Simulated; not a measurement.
Hf2O at 2 levels of theory: results, times and hardware

The system is a crystal of composition Hf2O. A run at the r²SCAN level (9 atoms, 6×6×6 k mesh) needed 28 s, on 1 thread of an Intel Xeon 6975P-C (Granite Rapids). Every run below took under five minutes.

Cell: 9 atoms, space group P-31m, edges of 5.599, 5.599 and 5.156 Å, angles of 90°, 90° and 120°, 15.55 Å³ per atom. Single points with forces and stress, run with an electronic-structure code. Settings: a 6×6×6 k mesh; no spin polarisation. Hardware for each run: 1 thread of an Intel Xeon 6975P-C (Granite Rapids).

Method  Basis        Gap (eV)  Pressure (GPa)  Largest force (eV/Å)  Wall time  Notes
PBE     PAW, 420 eV  none      0.0             0.005                 2.3 min    also bands on a path, DOS, Bader charges, populations and fields on a grid
r²SCAN  PAW, 500 eV  none      −3.4            0.020                 28 s

No cost ratio is given, since the runs differ in settings.

The r²SCAN run was launched with:
    dft run input.yaml --threads 1 --pin off --max-ram 2560MiB --backend cpu --events-out ev --progress --plain --runs-dir out

Times are wall-clock times, each measured once on a host shared with other jobs, which makes it rough. The program was a development build of December 2026, and later builds may differ in speed. Results belong to these settings; their convergence is not shown here.
